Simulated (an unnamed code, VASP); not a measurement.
How long does HSE06 take for WO2?

The system is a slab of composition WO2. A run at the HSE06 level (3 atoms, 9×9×1 k mesh) took 27 s in the unnamed code, on one NVIDIA H100 GPU and 2 threads of an AMD EPYC 7R13 (Zen 3).

Cell: 3 atoms, edges of 2.815, 2.815 and 29.592 Å, angles of 90°, 90° and 120°. Single points with forces and stress, run with the unnamed code. Settings: no spin polarisation.

Method   Basis        k mesh   Gap (eV)  Largest force (eV/Å)  Wall time  Hardware                                            Notes
PBE      PAW, 420 eV  9×9×1    1.40      0.470                 1.5 s      4 threads, Arm Neoverse V1
r²SCAN   PAW, 500 eV  12×12×1  1.51      0.001                 8.6 s      2 threads, AMD EPYC 7R13 (Zen 3)                    also bands on a path and fields on a grid
HSE06    PAW, 420 eV  9×9×1    2.00      0.379                 27 s       1 × NVIDIA H100 + 2 threads, AMD EPYC 7R13 (Zen 3)  also bands on a path
PBE0     PAW, 420 eV  9×9×1    2.67      0.363                 20 s       1 × NVIDIA H100 + 2 threads, AMD EPYC 7R13 (Zen 3)  also bands on a path and fields on a grid
r²SCAN0  PAW, 500 eV  9×9×1    2.76      0.642                 24 s       1 × NVIDIA H100 + 2 threads, AMD EPYC 7R13 (Zen 3)  also bands on a path

No ratio to PBE is drawn for the higher levels, since the runs differ in hardware and settings. From PBE to HSE06 the gap goes from 1.40 to 2.00 eV.

The cell is the same as above. Single points with forces and stress, run with VASP 6.6.1. Settings: a 9×9×1 k mesh; no spin polarisation.

Method   Basis                  Gap (eV)  Largest force (eV/Å)  Hardware
PBE      PAW (O, W_sv), 520 eV  1.39      0.694                 1 MPI rank, AMD EPYC (Zen 5)
r²SCAN   PAW (O, W_sv), 580 eV  1.51      0.288                 1 MPI rank, AMD EPYC (Zen 5)
r²SCAN0  PAW (O, W_sv), 580 eV  2.74      0.380                 1 MPI rank, Intel Xeon

The starting cell is the same as above. Relaxation of the atoms and part of the cell, run with the unnamed code. Settings: plane waves to 420 eV with PAW; a 6×6×1 k mesh; no spin polarisation. HSE06 took 41 s on one NVIDIA H100 GPU and 2 threads of an AMD EPYC 7R13 (Zen 3). Result: gap 1.96 eV.

Another structure of this composition, at the start: 3 atoms, edges of 2.834, 2.834 and 29.592 Å, angles of 90°, 90° and 120°. Relaxations of the atoms and part of the cell, computed with the unnamed code. Settings: a 12×12×1 k mesh; no spin polarisation. Hardware for each run: one NVIDIA H100 GPU and 2 threads of an AMD EPYC 7R13 (Zen 3).

Method  Basis        Gap (eV)  Wall time  Notes
PBEsol  PAW, 420 eV  1.43      6.7 s
r²SCAN  PAW, 500 eV  1.51      8.5 s      also fields on a grid

No cost ratio is given, since the runs differ in settings.

Each step of the r²SCAN0 (VASP) run was launched with:
    mpirun -np 1 vasp_std > vasp.out

Each time is the wall time of a single run on a host shared with other jobs, which makes it rough. Other jobs may have used the GPU too. The times of the unnamed code are those of a development build of December 2026. Gaps lie between the cell's highest filled and lowest empty level on the k mesh. The results hold for the settings shown, and need not be converged.
